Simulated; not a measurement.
# Ga2As3: results and run times by method

Ga2As3 has 5 atoms, and is taken here with a charge of −1 and with spin multiplicity 3, which need not be its ground state. A run at the MP2/def2-TZVPD level (270 basis functions) finished in 35 s, on 4 threads of an Arm Neoverse V2, building on an earlier run.

Neighbour distances: As–As 2.38 Å, Ga–As 2.32 to 2.48 Å, Ga–Ga 2.76 Å. Single points, run with an electronic-structure code. Settings: unrestricted; no search from other starts. Each run used 4 threads of an Arm Neoverse V2.

| Method | Basis | Energy (hartree) | Correlation energy (hartree) | Wall time | Notes |
| --- | --- | --- | --- | --- | --- |
| PBE-D4 | def2-TZVPD (270 functions) | −10555.94917 | – | 13 s | started from an earlier run |
| r²SCAN-D4 | def2-TZVPD (270 functions) | −10557.47327 | – | 28 s | started from an earlier run |
| HF | def2-TZVPD (270 functions) | −10549.23550 | – | 29 s | started from an earlier run |
| B3LYP-D4 | 6-31G (135 functions) | −10555.95210 | – | 8.0 s |  |
| PBE0-D4 | def2-TZVPD (270 functions) | −10556.20447 | – | 28 s | started from an earlier run |
| r²SCAN0-D4 | def2-TZVPD (270 functions) | −10557.37587 | – | 45 s | started from an earlier run |
| MP2 | def2-TZVPD (270 functions) | −10550.44882 | −1.21332 | 35 s | 45 frozen orbitals; started from an earlier run |

No ratio to PBE-D4/def2-TZVPD is drawn for the higher levels, because of different settings or a start from an earlier run.

The MP2/def2-TZVPD run was launched with `dft run in.yaml --threads 4 --pin off --events-out ev --progress --plain --max-ram 4787MiB`.

Each time is the wall time of a single run on a shared host, where other jobs can slow it. The times of the program are those of a development build of December 2026. Results belong to these settings; their convergence is not shown here.
